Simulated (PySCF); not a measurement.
C5H6NOS at 2 levels of theory: results, times and hardware

C5H6NOS (SMILES CNc1ccc([S-])o1) has 14 atoms, and is taken here with a charge of −1 and with spin multiplicity 1. A TDDFT calculation at the PBE0/def2-SVPD level (218 basis functions) took 40 s in PySCF, on 1 thread of an Arm Neoverse V1.

Neighbour distances include: C–S 1.69 Å, C–O 1.37 to 1.38 Å, C–N 1.41 to 1.46 Å, C–C 1.36 to 1.41 Å. NMR calculation with field gradients, run with PySCF 2.14.0 (with in-house routines). Settings: pcSseg-1 (173 functions); density fitting. ωB97X-D took 28 s on 1 thread of an Arm Neoverse V2. Result: mean C shielding 69.8 ppm, mean H shielding 28.58 ppm, HOMO–LUMO gap 7.76 eV.

Another geometry was used too. Neighbour distances include: C–S 1.69 Å, C–O 1.37 to 1.38 Å, C–N 1.41 to 1.46 Å, C–C 1.36 to 1.42 Å. TDDFT calculation with polarisability, computed with PySCF 2.14.0 (with in-house routines). Settings: def2-SVPD (218 functions); density fitting. PBE0 (6 singlets and 2 triplets) took 40 s on 1 thread of an Arm Neoverse V1. Result: lowest singlet excitation 2.91 eV, HOMO–LUMO gap 3.62 eV.

Each time is the wall time of a single run on a shared host, where other jobs can slow it. Results belong to these settings; their convergence is not shown here.
